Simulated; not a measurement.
SiH3I: results and run times by method

SiH3I has 5 atoms, and is taken here as neutral and with spin multiplicity 1. A run at the r²SCAN-D4/def2-SVP level (59 basis functions) took 0.52 s, on 2 threads of an Intel Xeon Platinum 8488C (Sapphire Rapids). Every run below took under ten seconds.

Neighbour distances: Si–I 2.50 Å, Si–H 1.48 Å. No bond of normal length joins SiHI, H and H, which come within 0.79 Å. Single points, computed with an electronic-structure code. Hardware for each run: 2 threads of an Intel Xeon Platinum 8488C (Sapphire Rapids).

Method     Basis                    Energy (hartree)  Wall time  Notes
r²SCAN-D4  def2-SVP (59 functions)  −588.92948        0.52 s     no search from other starts; core potential
HF         STO-3G (39 functions)    −7137.96918       0.16 s

No ratio is drawn from the two times, since the runs differ in settings.

The r²SCAN-D4/def2-SVP run was launched with:
    dft run input.yaml --threads 2 --pin off --max-ram 4350MiB --events-out events.jsonl --progress --plain --runs-dir runs

Times are wall-clock times, each measured once on a host shared with other jobs, which makes it rough. The times of the program are those of a development build of December 2026. Unless noted, its times include a search for a lower state from other starts. Results belong to these settings; their convergence is not shown here.
